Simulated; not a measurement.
# What r²SCAN and CCSD(T) cost for C4H7BBrCl

C4H7BBrCl (SMILES CC(Br)=CCBCl) has 14 atoms, and is taken here as neutral and with spin multiplicity 1. A run at the CCSD(T)/def2-SVP level (155 basis functions) finished in 59 s, on 4 threads of an Arm Neoverse V1. Every run below took under five minutes.

Neighbour distances include: C–Br 1.91 Å, B–Cl 1.77 Å, C–C 1.35 to 1.51 Å, B–C 1.56 Å. Single points, run with an electronic-structure code. Each one ran with 4 threads of an Arm Neoverse V1.
- MP2 (def2-TZVPP, 343 functions; 19 frozen orbitals): 15 s; energy −3213.47745 hartree, correlation energy −1.23707 hartree
- CCSD(T) (def2-SVP, 155 functions; 19 frozen orbitals): 59 s; energy −3212.66955 hartree, correlation energy −1.09596 hartree

No cost ratio is given, since the runs differ in settings.

Another geometry was used too. Neighbour distances include: C–Br 1.92 Å, B–Cl 1.69 Å, C–C 1.33 to 1.51 Å, B–C 1.59 Å. Single point, computed with an electronic-structure code. Settings: def2-SVP (155 functions); no search from other starts. r²SCAN-D4 took 2.7 s on 4 threads of an Arm Neoverse V1. Result: energy −3215.12456 hartree.

The CCSD(T)/def2-SVP run was launched with `dft run input.yaml --threads 4 --pin off --max-ram 7830MiB --events-out events.jsonl --progress --plain --runs-dir runs`.

Each time is the wall time of a single run on a shared host, where other jobs can slow it. The program was a development build of December 2026, and later builds may differ in speed. Unless noted, its times include a search for a lower state from other starts. The results hold for the settings shown, and need not be converged.
